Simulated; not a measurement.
# How long does CCSD(T) take for BSiHCl2?

BSiHCl2 (SMILES [SiH]B(Cl)Cl) has 5 atoms, and is taken here as neutral and with spin multiplicity 1. A run at the CCSD(T)/def2-TZVP level (148 basis functions) finished in 13 s, on 2 threads of an Intel Xeon Platinum 8259CL (Cascade Lake). Every run below took under a minute.

Neighbour distances: B–Cl 1.77 Å, B–Si 2.01 Å, Si–H 1.53 Å. Single points, run with an electronic-structure code. Each one ran with 2 threads of an Intel Xeon Platinum 8259CL (Cascade Lake).

| Method | Basis | Energy (hartree) | Correlation energy (hartree) | HOMO–LUMO gap (eV) | Dipole (D) | Wall time | Notes |
| --- | --- | --- | --- | --- | --- | --- | --- |
| PBE0 | def2-TZVPD (181 functions) | −1234.93320 | – | 3.70 | 0.72 | 7.8 s | also forces |
| CCSD(T) | def2-TZVP (148 functions) | −1233.88996 | −0.64141 | – | – | 13 s | 16 frozen orbitals |

No ratio is drawn from the two times, since the runs differ in settings.

Another geometry was used too. Neighbour distances: B–Cl 1.76 Å, B–Si 1.92 Å, Si–H 1.47 Å. Single point, computed with an electronic-structure code. Settings: def2-SVP (73 functions); no search from other starts. r²SCAN-D4 took 1.2 s on 2 threads of an Intel Xeon Platinum 8259CL (Cascade Lake). Result: energy −1234.83790 hartree, HOMO–LUMO gap 1.61 eV.

The CCSD(T)/def2-TZVP run was launched with `dft run input.yaml --threads 2 --pin off --max-ram 4350MiB --events-out events.jsonl --progress --plain --runs-dir runs`.

Times are wall-clock times, each measured once on a host shared with other jobs, which makes it rough. The program was a development build of December 2026, and later builds may differ in speed. Unless noted, its times include a search for a lower state from other starts. Results belong to these settings; their convergence is not shown here.
